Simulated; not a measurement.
Timings for C56H44: PBE and PBE0

C56H44 has 100 atoms, and is taken here with a charge of −1 and with spin multiplicity 2. A run at the PBE0-D4/def2-SVP level (1004 basis functions) finished in 17 s, on one NVIDIA H100 GPU and 4 threads of an AMD EPYC 7R13 (Zen 3).

Neighbour distances: C–C 1.35 to 1.46 Å, C–H 1.09 to 1.10 Å. Single points, computed with an electronic-structure code. Settings: def2-SVP (1004 functions); unrestricted; no search from other starts; density fitting. Each one ran with one NVIDIA H100 GPU and 4 threads of an AMD EPYC 7R13 (Zen 3).

Method   Energy (hartree)  Wall time  Notes
PBE-D4   −2156.31935       8.6 s      started from an earlier run
PBE0-D4  −2156.50606       17 s

No cost ratio is given, since the runs differ in settings.

The PBE0-D4 run was launched with:
    dft run in.yaml --threads 4 --pin off --events-out ev --progress --plain --max-ram 46080MiB --backend cuda --devices 0, --max-vram 37GiB

Times are wall-clock times, each measured once on a host shared with other jobs, which makes it rough. Other jobs may have used the GPU too. The times of the program are those of a development build of December 2026. The results hold for the settings shown, and need not be converged.
